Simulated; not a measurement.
# What PBE and r²SCAN cost for SrRh2B2

The system is a crystal of composition SrRh2B2. A relaxation of cell and atoms at the r²SCAN level (10 atoms, 5×5×5 k mesh) took 40 s, on 4 threads of an Intel Xeon Platinum 8488C (Sapphire Rapids). Every run below took under five minutes.

Starting cell: 10 atoms, space group Fddd, edges of 7.110, 6.119 and 5.572 Å, angles of 74.8°, 56.1° and 49.1°, 15.02 Å³ per atom. Relaxations of cell and atoms, run with an electronic-structure code. Settings: no spin polarisation.

| Method | Basis | k mesh | Relaxed volume (Å³/atom) | Gap (eV) | Wall time | Hardware |
| --- | --- | --- | --- | --- | --- | --- |
| PBE | PAW, 420 eV | 8×8×8 | 15.28 | none | 3.9 min | 1 thread, Arm Neoverse V1 |
| r²SCAN | PAW (an earlier set), 500 eV | 5×5×5 | 15.08 | none | 40 s | 4 threads, Intel Xeon Platinum 8488C (Sapphire Rapids) |

No cost ratio is given, since the runs differ in hardware and settings.

The r²SCAN run was launched with `dft run input.yaml --threads 4 --pin off --max-ram 10240MiB --backend cpu --events-out ev --progress --plain --runs-dir out`.

Each time is the wall time of a single run on a shared host, where other jobs can slow it. The times of the program are those of a development build of December 2026. The results hold for the settings shown, and need not be converged.
